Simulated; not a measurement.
# What HF and r²SCAN cost for C6H12Si

C6H12Si has 19 atoms, and is taken here as neutral and with spin multiplicity 1. A run at the r²SCAN-D4/def2-SVP level (162 basis functions) needed 2.8 s, on 4 threads of an Arm Neoverse V1. Every run below took under ten seconds.

Neighbour distances: Si–C 1.90 Å, C–C 1.53 to 1.86 Å, Si–H 1.47 Å, C–H 1.09 to 1.10 Å. Single points, computed with an electronic-structure code. Hardware for each run: 4 threads of an Arm Neoverse V1.

| Method | Basis | Energy (hartree) | Wall time | Notes |
| --- | --- | --- | --- | --- |
| r²SCAN-D4 | def2-SVP (162 functions) | −524.83794 | 2.8 s | no search from other starts |
| HF | STO-3G (51 functions) | −516.98422 | 0.22 s |  |

No ratio is drawn from the two times, since the runs differ in settings.

The r²SCAN-D4/def2-SVP run was launched with `dft run input.yaml --threads 4 --pin off --max-ram 7830MiB --events-out events.jsonl --progress --plain --runs-dir runs`.

Each time is the wall time of a single run on a host shared with other jobs, which makes it rough. The times of the program are those of a development build of December 2026. Unless noted, its times include a search for a lower state from other starts. Results belong to these settings; their convergence is not shown here.
